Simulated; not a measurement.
Timings for C2H7NSe: LDA, CCSD(T) and more

C2H7NSe (SMILES CC(N)[SeH]) has 11 atoms, and is taken here as neutral and with spin multiplicity 1. A run at the CCSD(T)/def2-TZVPP level (239 basis functions) finished in 2.2 min, on 4 threads of an Arm Neoverse V2. Every run below took under five minutes.

Neighbour distances include: C–Se 1.98 Å, C–N 1.44 Å, C–C 1.52 Å, Se–H 1.47 Å. Single points, computed with an electronic-structure code. Each run used 4 threads of an Arm Neoverse V2.

Method        Basis                       Energy (hartree)  Correlation energy (hartree)  HOMO–LUMO gap (eV)  Dipole (D)  Wall time  Notes
LDA           def2-TZVPP (239 functions)  −2532.14350       –                             4.43                –           1.0 s
BLYP-D4       def2-TZVPP (239 functions)  −2536.76092       –                             4.43                –           1.6 s
B97M-V        def2-TZVPP (239 functions)  −2536.33081       –                             5.08                –           7.5 s
r²SCAN-D4     def2-TZVPP (239 functions)  −2536.68552       –                             5.05                2.75        3.8 s      also forces
CAM-B3LYP-D4  def2-TZVPP (239 functions)  −2536.83513       –                             8.87                –           2.8 s
HSE06-D4      def2-TZVPP (239 functions)  −2536.33233       –                             5.80                –           2.6 s
PBE0-D4       def2-TZVPP (239 functions)  −2536.33780       –                             6.58                –           2.3 s
PBE-QIDH      def2-TZVPP (239 functions)  −2535.99720       –                             –                   –           4.5 s      12 frozen orbitals
MP2           def2-QZVPP (470 functions)  −2535.38860       −1.18850                      –                   –           19 s       12 frozen orbitals
RPA@PBE       def2-TZVPP (239 functions)  −2535.45976       −1.36145                      –                   –           4.3 s      12 frozen orbitals
CCSD(T)       def2-TZVPP (239 functions)  −2535.06312       −0.91700                      –                   –           2.2 min    12 frozen orbitals

On like hardware and at like settings, PBE-QIDH/def2-TZVPP took about 4.5 times as long as LDA/def2-TZVPP, RPA@PBE/def2-TZVPP about 4.3 times and CCSD(T)/def2-TZVPP about 130 times. No ratio to LDA/def2-TZVPP is drawn for r²SCAN-D4/def2-TZVPP or MP2/def2-QZVPP, since the runs differ in settings.

The CCSD(T)/def2-TZVPP run was launched with:
    dft run in.yaml --threads 4 --pin off --events-out ev --progress --plain --max-ram 10444MiB

Times are wall-clock times, each measured once on a shared host, where other jobs can slow it. The program was a development build of December 2026, and later builds may differ in speed. Unless noted, its times include a search for a lower state from other starts. The results hold for the settings shown, and need not be converged.
